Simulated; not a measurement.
# Ge2SiH7Br: results and run times by method

Ge2SiH7Br (SMILES [SiH3][GeH]([GeH3])[Br]) has 11 atoms, and is taken here as neutral and with spin multiplicity 1. A run at the CCSD(T)/def2-SVP level (149 basis functions) finished in 96 s, on 2 threads of an Intel Xeon at 2.5 GHz (Skylake/Cascade Lake). Every run below took under five minutes.

Neighbour distances include: Ge–Br 2.35 Å, Ge–Ge 2.42 Å, Ge–Si 2.38 Å, Ge–H 1.53 to 1.54 Å. Single points, computed with an electronic-structure code. Hardware for each run: 2 threads of an Intel Xeon at 2.5 GHz (Skylake/Cascade Lake).
- MP2 (def2-TZVPP, 284 functions; 32 frozen orbitals): 34 s; energy −7017.14714 hartree, correlation energy −0.92359 hartree
- CCSD(T) (def2-SVP, 149 functions; 32 frozen orbitals): 96 s; energy −7016.13172 hartree, correlation energy −0.85815 hartree

No ratio is drawn from the two times, since the runs differ in settings.

Another geometry was used too. Neighbour distances include: Ge–Br 2.33 Å, Ge–Ge 2.43 Å, Ge–Si 2.39 Å, Ge–H 1.50 to 1.55 Å. Single point, computed with an electronic-structure code. Settings: def2-SVP (149 functions); no search from other starts. r²SCAN-D4 took 6.9 s on 2 threads of an Intel Xeon at 2.5 GHz (Skylake/Cascade Lake). Result: energy −7020.93428 hartree, HOMO–LUMO gap 5.19 eV.

The CCSD(T)/def2-SVP run was launched with `dft run input.yaml --threads 2 --pin off --max-ram 5220MiB --events-out events.jsonl --progress --plain --runs-dir runs`.

Times are wall-clock times, each measured once on a host shared with other jobs, which makes it rough. The program was a development build of December 2026, and later builds may differ in speed. Unless noted, its times include a search for a lower state from other starts. Results belong to these settings; their convergence is not shown here.
